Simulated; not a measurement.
# What PBE and r²SCAN cost for MgO

The system is a crystal of composition MgO. A run at the r²SCAN level (12 atoms, 12×12×2 k mesh) finished in 5.4 min, on 1 thread of an Arm Neoverse V2. Every run below took under ten minutes.

Cell: 12 atoms, space group P3m1, edges of 3.289, 3.289 and 15.671 Å, angles of 90°, 90° and 60°, 12.23 Å³ per atom. Single points with forces, stress, bands on a path, DOS and populations, computed with an electronic-structure code. Settings: a 12×12×2 k mesh; no spin polarisation. Hardware for each run: 1 thread of an Arm Neoverse V2.
- PBE (plane waves to 420 eV with PAW): 3.5 min; gap 3.45 eV, pressure 0.0 GPa, largest force 0.001 eV/Å
- r²SCAN (plane waves to 500 eV with PAW; also fields on a grid): 5.4 min; gap 4.11 eV, pressure −3.7 GPa, largest force 0.012 eV/Å

No cost ratio is given, since the runs differ in settings.

The r²SCAN run was launched with `dft run input.yaml --threads 1 --pin off --max-ram 2560MiB --backend cpu --events-out ev --progress --plain --runs-dir out`.

Times are wall-clock times, each measured once on a host shared with other jobs, which makes it rough. The program was a development build of December 2026, and later builds may differ in speed. Gaps are read on the k mesh, which can miss the band edges. The results hold for the settings shown, and need not be converged.
